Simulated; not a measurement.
# How long does r²SCAN take for CH3AlInN?

CH3AlInN has 7 atoms, and is taken here as neutral and with spin multiplicity 1. A run at the r²SCAN-D4/def2-SVP level (87 basis functions) needed 7.3 s, on 1 thread of an Intel Xeon at 2.5 GHz (Skylake/Cascade Lake). Every run below took under ten seconds.

Neighbour distances: In–Al 2.79 Å, C–N 1.15 Å, Al–H 1.61 Å, C–H 1.06 Å. No bond of normal length joins CHN, InAlH and H, which come within 2.04 Å. Single points, run with an electronic-structure code. Hardware for each run: 1 thread of an Intel Xeon at 2.5 GHz (Skylake/Cascade Lake).

| Method | Basis | Energy (hartree) | HOMO–LUMO gap (eV) | Wall time | Notes |
| --- | --- | --- | --- | --- | --- |
| r²SCAN-D4 | def2-SVP (87 functions) | −526.95909 | 1.09 | 7.3 s | no search from other starts; core potential |
| HF | STO-3G (49 functions) | −6014.52674 | – | 3.3 s |  |

No cost ratio is given, since the runs differ in settings. A busy host probably lengthened the runs of r²SCAN-D4/def2-SVP and HF/STO-3G.

The r²SCAN-D4/def2-SVP run was launched with `dft run input.yaml --threads 1 --pin off --max-ram 2610MiB --events-out events.jsonl --progress --plain --runs-dir runs`.

Each time is the wall time of a single run on a host shared with other jobs, which makes it rough. The program was a development build of December 2026, and later builds may differ in speed. Unless noted, its times include a search for a lower state from other starts. Results belong to these settings; their convergence is not shown here.
